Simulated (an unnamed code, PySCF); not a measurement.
# YH3O3: results and run times by method

YH3O3 (SMILES [OH][Y]([OH])[OH]) has 7 atoms, and is taken here as neutral and with spin multiplicity 1. A run at the CCSD(T)/def2-TZVPP level (191 basis functions) took 67 s in the unnamed code, on 4 threads of an Arm Neoverse V1.

Neighbour distances: Y–O 2.03 Å, O–H 0.95 Å. Single points, computed with the unnamed code. Settings: core potential. Hardware for each run: 4 threads of an Arm Neoverse V1.

| Method | Basis | Energy (hartree) | Correlation energy (hartree) | HOMO–LUMO gap (eV) | Wall time | Notes |
| --- | --- | --- | --- | --- | --- | --- |
| BLYP-D4 | def2-TZVPP (191 functions) | −266.05339 | – | 4.06 | 1.4 s |  |
| revPBE-D4 | def2-TZVPP (191 functions) | −266.07056 | – | 4.21 | 1.4 s |  |
| B97M-V | def2-TZVPP (191 functions) | −266.04461 | – | 4.74 | 6.5 s |  |
| r²SCAN-D4 | def2-TZVPP (191 functions) | −266.01376 | – | 5.02 | 3.3 s | also forces |
| CAM-B3LYP-D4 | def2-TZVPP (191 functions) | −266.01227 | – | 8.77 | 2.0 s |  |
| HSE06-D4 | def2-TZVPP (191 functions) | −265.84256 | – | 5.82 | 1.9 s |  |
| PBE0-D4 | def2-TZVPP (191 functions) | −265.85445 | – | 6.59 | 1.6 s |  |
| PBE-QIDH | def2-TZVPP (191 functions) | −265.77267 | – | – | 3.3 s | 3 frozen orbitals |
| MP2 | def2-QZVPP (342 functions) | −265.65681 | −1.10904 | – | 7.0 s | 3 frozen orbitals |
| RPA@PBE | def2-TZVPP (191 functions) | −265.96832 | −1.49120 | – | 3.4 s | 3 frozen orbitals |
| CCSD(T) | def2-TZVPP (191 functions) | −265.56771 | −1.03506 | – | 67 s | 3 frozen orbitals |

On like hardware and at like settings, PBE-QIDH/def2-TZVPP took about 2.3 times as long as BLYP-D4/def2-TZVPP, RPA@PBE/def2-TZVPP about 2.3 times and CCSD(T)/def2-TZVPP about 46 times. No ratio to BLYP-D4/def2-TZVPP is drawn for r²SCAN-D4/def2-TZVPP or MP2/def2-QZVPP, since the runs differ in settings.

Neighbour distances: Y–O 2.03 Å, O–H 0.95 Å. Single points, run with PySCF 2.14.0. Settings: density fitting; core potential. Each one ran with 2 threads of an Arm Neoverse V1.

| Method | Basis | Energy (hartree) | Correlation energy (hartree) | HOMO–LUMO gap (eV) | Dipole (D) | Notes |
| --- | --- | --- | --- | --- | --- | --- |
| PBE-D4 | def2-TZVPP (191 functions) | −265.87579 | – | 4.18 | 0.02 |  |
| r²SCAN-D4 | def2-TZVPP (191 functions) | −266.01381 | – | 5.02 | 0.02 |  |
| ωB97M-V | def2-TZVPP (191 functions) | −265.96721 | – | 10.27 | 0.02 |  |
| PBE-QIDH | def2-TZVPP (191 functions) | −265.77266 | – | – | – | 3 frozen orbitals |
| MP2 | def2-TZVPP (191 functions) | −265.53020 | −0.99758 | – | – | 3 frozen orbitals |
| CCSD(T) | def2-TZVP (151 functions) | −265.53073 | −1.00607 | – | – | 3 frozen orbitals |

The CCSD(T)/def2-TZVPP run was launched with `dft run in.yaml --threads 4 --pin off --events-out ev --progress --plain --max-ram 10444MiB`.

Each time is the wall time of a single run on a host shared with other jobs, which makes it rough. The unnamed code was a development build of December 2026, and later builds may differ in speed. Unless noted, its times include a search for a lower state from other starts. The results hold for the settings shown, and need not be converged.
